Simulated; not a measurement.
# K4H4: results and run times by method

K4H4 has 8 atoms, and is taken here with a charge of +1 and with spin multiplicity 2. A run at the CCSD(T)/def2-SVP level (116 basis functions) needed 55 s, on 4 threads of an Intel Xeon at 2.5 GHz, building on an earlier run. Every run below took under a minute.

Neighbour distances: K–K 3.62 to 3.82 Å, K–H 2.57 to 2.67 Å. No bond of normal length joins K3H2, K, H and H, which come within 0.78 Å. Single points, computed with an electronic-structure code. Settings: unrestricted; no search from other starts; started from an earlier run. Hardware for each run: 4 threads of an Intel Xeon at 2.5 GHz.

| Method | Basis | Energy (hartree) | Correlation energy (hartree) | Wall time | Notes |
| --- | --- | --- | --- | --- | --- |
| BLYP-D4 | def2-TZVP (156 functions) | −2401.89943 | – | 10 s |  |
| PBE-D4 | def2-TZVP (156 functions) | −2401.02896 | – | 8.0 s |  |
| r²SCAN-D4 | def2-TZVP (156 functions) | −2401.76207 | – | 20 s | also forces |
| HF | def2-TZVP (156 functions) | −2398.77947 | – | 5.5 s |  |
| HSE06-D4 | def2-TZVP (156 functions) | −2401.19219 | – | 14 s |  |
| PBE0-D4 | def2-TZVP (156 functions) | −2401.22684 | – | 14 s |  |
| ωB97M-V | def2-TZVP (156 functions) | −2401.77996 | – | 36 s |  |
| MP2 | def2-TZVP (156 functions) | −2399.48054 | −0.70107 | 6.5 s | 20 frozen orbitals |
| RPA@PBE | def2-TZVP (156 functions) | −2399.90491 | −1.15113 | 12 s | 20 frozen orbitals |
| CCSD(T) | def2-SVP (116 functions) | −2398.76682 | −0.29544 | 55 s | 20 frozen orbitals |

No ratio to PBE-D4/def2-TZVP is drawn for the higher levels, because of different settings or a start from an earlier run.

The CCSD(T)/def2-SVP run was launched with `dft run in.yaml --threads 4 --pin off --events-out ev --progress --plain --max-ram 3916MiB`.

Each time is the wall time of a single run on a shared host, where other jobs can slow it. The times of the program are those of a development build of December 2026. Results belong to these settings; their convergence is not shown here.
